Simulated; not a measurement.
# What MP2 and CCSD(T) cost for MgSi2NH6Cl

MgSi2NH6Cl has 11 atoms, and is taken here as neutral and with spin multiplicity 1. A run at the CCSD(T)/def2-SVP level (116 basis functions) finished in 14 s, on 2 threads of an Intel Xeon Platinum 8375C (Ice Lake). Every run below took under a minute.

Neighbour distances include: Si–Cl 2.50 Å, Mg–Cl 2.42 Å, Si–Si 2.36 Å, Mg–Si 2.61 Å. Single points, computed with an electronic-structure code. Hardware for each run: 2 threads of an Intel Xeon Platinum 8375C (Ice Lake).

| Method | Basis | Energy (hartree) | Correlation energy (hartree) | Wall time | Notes |
| --- | --- | --- | --- | --- | --- |
| MP2 | def2-TZVPP (273 functions) | −1295.89411 | −0.85418 | 10 s | 17 frozen orbitals |
| CCSD(T) | def2-SVP (116 functions) | −1295.16067 | −0.62173 | 14 s | 17 frozen orbitals |

No ratio is drawn from the two times, since the runs differ in settings.

The CCSD(T)/def2-SVP run was launched with `dft run input.yaml --threads 2 --pin off --max-ram 5220MiB --events-out events.jsonl --progress --plain --runs-dir runs`.

Each time is the wall time of a single run on a shared host, where other jobs can slow it. The times of the program are those of a development build of December 2026. Unless noted, its times include a search for a lower state from other starts. Results belong to these settings; their convergence is not shown here.
